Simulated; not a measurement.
# Timings for CH7NSi: PBE, RPA@PBE and more

CH7NSi has 10 atoms, and is taken here as neutral and with spin multiplicity 3, which need not be its ground state. A run at the RPA@PBE/def2-TZVPD level (180 basis functions) needed 53 s, on 1 thread of an Arm Neoverse N1. Every run below took under a minute.

Neighbour distances include: Si–N 1.71 Å, C–N 1.44 Å, Si–H 1.49 Å, N–H 1.00 Å. Single points, run with an electronic-structure code. Settings: def2-TZVP (141 functions); unrestricted; no search from other starts. Each run used 4 threads of an Arm Neoverse V2.

| Method | Energy (hartree) | Wall time | Notes |
| --- | --- | --- | --- |
| PBE-D4 | −386.14551 | 1.6 s | started from an earlier run |
| r²SCAN-D4 | −386.33523 | 3.3 s | started from an earlier run |
| PBE0-D4 | −386.17931 | 1.8 s |  |

No ratio to PBE-D4 is drawn for r²SCAN-D4 or PBE0-D4, because of different settings or a start from an earlier run.

Another geometry was used too. Neighbour distances include: Si–N 1.72 Å, C–N 1.45 Å, Si–H 1.49 to 1.50 Å, N–H 1.01 Å. Single point, computed with an electronic-structure code. Settings: def2-TZVPD (180 functions); unrestricted. RPA@PBE (7 frozen orbitals) took 53 s on 1 thread of an Arm Neoverse N1. Result: energy −386.03057 hartree, correlation energy −0.89897 hartree.

The RPA@PBE/def2-TZVPD run was launched with `dft run molecule.yaml --threads 1 --pin off --max-ram 2610MiB --events-out events.jsonl --progress --plain --runs-dir runs`.

Each time is the wall time of a single run on a host shared with other jobs, which makes it rough. The program was a development build of December 2026, and later builds may differ in speed. Unless noted, its times include a search for a lower state from other starts. The results hold for the settings shown, and need not be converged.
